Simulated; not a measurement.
# C2H5NO2Si: results and run times by method

C2H5NO2Si (SMILES CO[SiH]1OC1=N) has 11 atoms, and is taken here as neutral and with spin multiplicity 1. A run at the CCSD(T)/def2-TZVPP level (267 basis functions) needed 3.8 min, on 4 threads of an Arm Neoverse V2. Every run below took under five minutes.

Neighbour distances include: Si–O 1.61 to 1.68 Å, Si–C 1.79 Å, C–O 1.42 Å, C–N 1.24 Å. Single points, run with an electronic-structure code. Each run used 4 threads of an Arm Neoverse V2.

| Method | Basis | Energy (hartree) | Correlation energy (hartree) | HOMO–LUMO gap (eV) | Dipole (D) | Wall time | Notes |
| --- | --- | --- | --- | --- | --- | --- | --- |
| PBE-D4 | def2-TZVPP (267 functions) | −573.59398 | – | 4.68 | 2.35 | 2.5 s | also forces |
| r²SCAN-D4 | def2-TZVPP (267 functions) | −573.88401 | – | 5.16 | 2.41 | 4.7 s | also forces |
| PBE0-D4 | def2-TZVPP (267 functions) | −573.62062 | – | 7.04 | – | 2.9 s |  |
| ωB97M-V | def2-TZVPP (267 functions) | −573.94315 | – | 11.24 | 2.46 | 11 s | also forces |
| ωB97X-V | def2-TZVPP (267 functions) | −573.91625 | – | 11.60 | – | 8.0 s |  |
| B2PLYP | def2-TZVPP (267 functions) | −573.73035 | – | – | – | 6.0 s | 10 frozen orbitals |
| MP2 | def2-QZVPP (505 functions) | −573.10701 | −1.19112 | – | – | 24 s | 10 frozen orbitals |
| CCSD(T) | def2-TZVPP (267 functions) | −573.07666 | −1.18340 | – | – | 3.8 min | 10 frozen orbitals |

At the same numerical settings on the same kind of machine, r²SCAN-D4/def2-TZVPP took about 1.8 times as long as PBE-D4/def2-TZVPP, and ωB97M-V/def2-TZVPP about 4.3 times. No ratio to PBE-D4/def2-TZVPP is drawn for the other higher levels, since the runs differ in settings.

The CCSD(T)/def2-TZVPP run was launched with `dft run in.yaml --threads 4 --pin off --events-out ev --progress --plain --max-ram 10444MiB`.

Each time is the wall time of a single run on a host shared with other jobs, which makes it rough. The program was a development build of December 2026, and later builds may differ in speed. Unless noted, its times include a search for a lower state from other starts. The results hold for the settings shown, and need not be converged.
